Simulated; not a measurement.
Ga3P3: results and run times by method

Ga3P3 has 6 atoms, and is taken here as neutral and with spin multiplicity 1. A run at the CCSD(T)/def2-SVP level (150 basis functions) took 43 s, on 4 threads of an Arm Neoverse N1, building on an earlier run.

Neighbour distances: Ga–Ga 2.77 Å, Ga–P 2.45 to 2.77 Å, P–P 2.24 to 2.28 Å. Single points, computed with an electronic-structure code. Each one ran with 4 threads of an Arm Neoverse N1.

Method     Basis                      Energy (hartree)  Correlation energy (hartree)  HOMO–LUMO gap (eV)  Wall time  Notes
PBE-D4     def2-TZVP (255 functions)  −6797.48322       –                             2.23                7.0 s      no search from other starts; started from an earlier run
revPBE-D4  def2-TZVP (255 functions)  −6798.22072       –                             2.25                7.5 s      no search from other starts; started from an earlier run
r²SCAN-D4  def2-TZVP (255 functions)  −6798.67623       –                             2.45                19 s       no search from other starts; started from an earlier run
HF         6-31G (120 functions)      −6790.86254       –                             7.88                2.8 s      no search from other starts
B3LYP-D4   6-31G (120 functions)      −6797.76483       –                             3.46                4.8 s      no search from other starts
PBE0-D4    pcseg-2 (231 functions)    −6797.78202       –                             –                   12 s
ωB97X-V    def2-TZVP (255 functions)  −6798.04818       –                             7.17                37 s       no search from other starts; started from an earlier run
MP2        def2-TZVP (255 functions)  −6793.16850       −1.11009                      –                   17 s       42 frozen orbitals; no search from other starts; started from an earlier run
RPA@PBE    def2-TZVP (255 functions)  −6793.61301       −1.66974                      –                   16 s       42 frozen orbitals; no search from other starts; started from an earlier run
CCSD(T)    def2-SVP (150 functions)   −6791.96204       −1.00800                      –                   43 s       42 frozen orbitals; no search from other starts; started from an earlier run

With matching settings and hardware, B3LYP-D4/6-31G took about 1.7 times as long as HF/6-31G. No ratio to HF/6-31G is drawn for the other higher levels, since the runs differ in settings.

The CCSD(T)/def2-SVP run was launched with:
    dft run in.yaml --threads 4 --pin off --events-out ev --progress --plain --max-ram 4787MiB

Each time is the wall time of a single run on a shared host, where other jobs can slow it. The times of the program are those of a development build of December 2026. Unless noted, its times include a search for a lower state from other starts. The results hold for the settings shown, and need not be converged.
